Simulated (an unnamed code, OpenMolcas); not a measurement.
# SiH2I2 at 10 levels of theory: results, times and hardware

SiH2I2 has 5 atoms, and is taken here with a charge of −1 and with spin multiplicity 2. A run at the CCSD(T)/def2-SVPD level (110 basis functions) needed 5.5 min in the unnamed code, on 1 thread of an Arm Neoverse V2.

Neighbour distances: Si–I 2.43 Å, Si–H 1.48 Å. Single points, run with the unnamed code. Settings: def2-SVPD (110 functions); unrestricted; core potential. Hardware for each run: 1 thread of an Arm Neoverse V2.

| Method | Energy (hartree) | Correlation energy (hartree) | Wall time | Notes |
| --- | --- | --- | --- | --- |
| PBE | −885.90376 | – | 23 s |  |
| revPBE | −886.10050 | – | 23 s |  |
| r²SCAN | −886.28644 | – | 50 s |  |
| HF | −883.35743 | – | 17 s |  |
| B3LYP | −886.28935 | – | 33 s |  |
| PBE0 | −885.98467 | – | 38 s |  |
| ωB97M-V | −886.01039 | – | 5.5 min |  |
| B2PLYP | −885.38561 | – | 35 s | 13 frozen orbitals |
| MP2 | −883.73377 | −0.37634 | 15 s | 13 frozen orbitals |
| CCSD(T) | −883.77551 | −0.41808 | 5.5 min | 13 frozen orbitals |

No ratio to PBE is drawn for the higher levels, because of different settings or searches for a lower state. The highest filled level lies above zero in at least one run, where the extra charge is then held only by the finite basis. MP2 gives 90 % of the correlation energy of CCSD(T).

The geometry is the same as above. Single points, computed with OpenMolcas 26.06. Settings: def2-SVPD (110 functions); unrestricted; core potential. Each one ran with 1 thread of an Intel Xeon Platinum 8488C (Sapphire Rapids).

| Method | Energy (hartree) |
| --- | --- |
| PBE | −885.90376 |
| r²SCAN | −886.28643 |
| HF | −883.35743 |
| B3LYP | −886.28935 |

The highest filled level lies above zero in at least one run, where the extra charge is then held only by the finite basis.

The CCSD(T) run was launched with `dft run job.yaml --threads 1 --pin off --max-ram 3480MiB --events-out events.jsonl --progress --plain --runs-dir runs`.

Times are wall-clock times, each measured once on a shared host, where other jobs can slow it. The times of the unnamed code are those of a development build of December 2026. Unless noted, its times include a search for a lower state from other starts. The results hold for the settings shown, and need not be converged.
